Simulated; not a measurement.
Timings for LiBNH3S: PBE, CCSD(T) and more

LiBNH3S has 7 atoms, and is taken here as neutral and with spin multiplicity 1. A run at the CCSD(T)/def2-TZVPP level (165 basis functions) took 25 s, on 2 threads of an Arm Neoverse V2. Every run below took under a minute.

Neighbour distances include: B–S 2.06 Å, Li–S 2.38 Å, B–N 1.39 Å, Li–B 2.06 Å. Single points, computed with an electronic-structure code. Settings: def2-TZVPP (165 functions). Each one ran with 2 threads of an Arm Neoverse V2.

Method     Energy (hartree)  Correlation energy (hartree)  HOMO–LUMO gap (eV)  Wall time  Notes
PBE-D4     −486.89057        –                             –                   1.8 s
r²SCAN-D4  −487.10884        –                             –                   3.8 s
B3LYP-D4   −487.22913        –                             –                   2.2 s
PBE0-D4    −486.93404        –                             3.83                2.1 s
ωB97M-V    −487.12518        –                             –                   7.5 s
CCSD(T)    −486.52310        −0.59679                      –                   25 s       7 frozen orbitals

On like hardware and at like settings, r²SCAN-D4 took about 2.1 times as long as PBE-D4, ωB97M-V about 4.2 times and CCSD(T) about 14 times.

The CCSD(T) run was launched with:
    dft run in.yaml --threads 2 --pin off --events-out ev --progress --plain --max-ram 4352MiB

Each time is the wall time of a single run on a host shared with other jobs, which makes it rough. The times of the program are those of a development build of December 2026. Unless noted, its times include a search for a lower state from other starts. Results belong to these settings; their convergence is not shown here.
